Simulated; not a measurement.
# Timings for CH6FGeNO: ωB97X-V and ωB97

CH6FGeNO has 11 atoms, and is taken here with a charge of +1 and with spin multiplicity 2. A run at the ωB97/pcseg-2 level (247 basis functions) needed 18 s, on 4 threads of an Arm Neoverse V1.

Neighbour distances include: Ge–O 1.78 Å, Ge–N 1.85 Å, C–F 1.42 Å, C–N 1.40 Å. Single points, computed with an electronic-structure code. Each run used 4 threads of an Arm Neoverse V1.
- ωB97 (pcseg-2, 247 functions; unrestricted): 18 s; energy −2348.46666 hartree
- ωB97X-V (cc-pVTZ-DK, 247 functions; restricted open-shell; also forces): 86 s; energy −2370.03240 hartree

No cost ratio is given, since the runs differ in settings.

The ωB97/pcseg-2 run was launched with `dft run in.yaml --threads 4 --pin off --events-out ev --progress --plain --max-ram 10444MiB`.

Each time is the wall time of a single run on a shared host, where other jobs can slow it. The program was a development build of December 2026, and later builds may differ in speed. Unless noted, its times include a search for a lower state from other starts. Results belong to these settings; their convergence is not shown here.
